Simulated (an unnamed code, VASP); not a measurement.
# What HSE06 cost for In16Ga8P24

The system is an interface cell of composition In16Ga8P24. A run at the HSE06 level (48 atoms, 3×4×1 k mesh) needed 94 s in the unnamed code, on one NVIDIA GB300 GPU and 8 threads of an Arm Neoverse V2.

Cell: 48 atoms, edges of 6.316, 3.833 and 43.869 Å, angles of 90°. Single points with forces, populations and analysis of states, run with the unnamed code. Settings: a 3×4×1 k mesh; no spin polarisation. Hardware for each run: one NVIDIA GB300 GPU and 8 threads of an Arm Neoverse V2.

| Method | Basis | Gap (eV) | Largest force (eV/Å) | Wall time |
| --- | --- | --- | --- | --- |
| r²SCAN | PAW, 500 eV | 0.45 | 0.056 | 7.4 s |
| HSE06 | PAW, 420 eV | 0.84 | 0.053 | 94 s |

No ratio is drawn from the two times, since the runs differ in settings.

The cell is the same as above. Single point with forces and stress, computed with VASP 6.6.1. Settings: plane waves to 400 eV with PAW (Ga_d, In_d, P); a 4×6×1 k mesh; no spin polarisation; PBEsol. Result: gap 0.06 eV, largest force 0.007 eV/Å.

The HSE06 run was launched with `dft run in.yaml --threads 8 --pin off --max-ram 118750MiB --runs-dir r --events-out ev --progress --plain --backend cuda --devices 0,`.

Each time is the wall time of a single run on a shared host, where other jobs can slow it. Other jobs may have used the GPU too. The times of the unnamed code are those of a development build of December 2026. Gaps lie between the cell's highest filled and lowest empty level on the k mesh. The results hold for the settings shown, and need not be converged.
